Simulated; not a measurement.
# Timings for Al2P2: PBE, CCSD(T) and more

Al2P2 has 4 atoms, and is taken here with a charge of +1 and with spin multiplicity 4, which need not be its ground state. A run at the CCSD(T)/def2-TZVPP level (168 basis functions) needed 33 s, on 4 threads of an Arm Neoverse V1, building on an earlier run. Every run below took under a minute.

Neighbour distances: P–P 2.16 Å, Al–P 2.34 to 2.58 Å. Single points, run with an electronic-structure code. Settings: unrestricted; no search from other starts. Hardware for each run: 4 threads of an Arm Neoverse V1.

| Method | Basis | Energy (hartree) | Correlation energy (hartree) | Wall time | Notes |
| --- | --- | --- | --- | --- | --- |
| PBE-D4 | def2-TZVP (148 functions) | −1166.73229 | – | 2.1 s | started from an earlier run |
| B97M-V | def2-TZVP (148 functions) | −1166.99976 | – | 8.5 s | started from an earlier run |
| r²SCAN-D4 | def2-TZVP (148 functions) | −1167.19016 | – | 6.5 s | started from an earlier run |
| HF | STO-3G (36 functions) | −1151.67193 | – | 0.15 s |  |
| HSE06-D4 | def2-TZVP (148 functions) | −1166.79568 | – | 3.2 s | started from an earlier run |
| PBE0-D4 | def2-TZVP (148 functions) | −1166.82024 | – | 3.4 s | started from an earlier run |
| r²SCAN0-D4 | def2-TZVP (148 functions) | −1167.16943 | – | 8.0 s | started from an earlier run |
| B2PLYP | def2-TZVP (148 functions) | −1166.81411 | – | 5.5 s | 20 frozen orbitals; started from an earlier run |
| MP2 | def2-TZVP (148 functions) | −1165.42379 | −0.34102 | 2.1 s | 20 frozen orbitals; started from an earlier run |
| RPA@PBE | def2-TZVP (148 functions) | −1165.67364 | −0.64604 | 3.2 s | 20 frozen orbitals; started from an earlier run |
| CCSD(T) | def2-TZVPP (168 functions) | −1165.49613 | −0.41306 | 33 s | 20 frozen orbitals; started from an earlier run |

No ratio to PBE-D4/def2-TZVP is drawn for the higher levels, because of different settings or a start from an earlier run. ⟨S²⟩ of the unrestricted determinant reaches 3.92, against 3.75 for a pure spin state.

The CCSD(T)/def2-TZVPP run was launched with `dft run in.yaml --threads 4 --pin off --events-out ev --progress --plain --max-ram 3916MiB`.

Times are wall-clock times, each measured once on a shared host, where other jobs can slow it. The times of the program are those of a development build of December 2026. The results hold for the settings shown, and need not be converged.
